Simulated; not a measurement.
# Timings for C5H6GeN2: r²SCAN, CCSD(T) and more

C5H6GeN2 (SMILES C#Cc1ccn[n]1[GeH3]) has 14 atoms, and is taken here as neutral and with spin multiplicity 1. A run at the CCSD(T)/def2-SVP level (160 basis functions) needed 2.1 min, on 2 threads of an Arm Neoverse V2. Every run below took under five minutes.

Neighbour distances include: Ge–N 1.90 Å, N–N 1.35 Å, C–N 1.33 to 1.38 Å, C–C 1.22 to 1.42 Å. Single points, computed with an electronic-structure code. Hardware for each run: 2 threads of an Arm Neoverse V2.
- MP2 (def2-TZVPP, 349 functions; 16 frozen orbitals): 27 s; energy −2378.55243 hartree, correlation energy −1.43875 hartree
- CCSD(T) (def2-SVP, 160 functions; 16 frozen orbitals): 2.1 min; energy −2377.79745 hartree, correlation energy −1.28545 hartree

No ratio is drawn from the two times, since the runs differ in settings.

Another geometry was used too. Neighbour distances include: Ge–N 1.84 Å, N–N 1.34 Å, C–N 1.32 to 1.36 Å, C–C 1.20 to 1.40 Å. Single point, computed with an electronic-structure code. Settings: def2-SVP (160 functions); no search from other starts. r²SCAN-D4 took 4.8 s on 2 threads of an Arm Neoverse V2. Result: energy −2379.89370 hartree, HOMO–LUMO gap 4.57 eV.

The CCSD(T)/def2-SVP run was launched with `dft run input.yaml --threads 2 --pin off --max-ram 5220MiB --events-out events.jsonl --progress --plain --runs-dir runs`.

Each time is the wall time of a single run on a host shared with other jobs, which makes it rough. The program was a development build of December 2026, and later builds may differ in speed. Unless noted, its times include a search for a lower state from other starts. The results hold for the settings shown, and need not be converged.
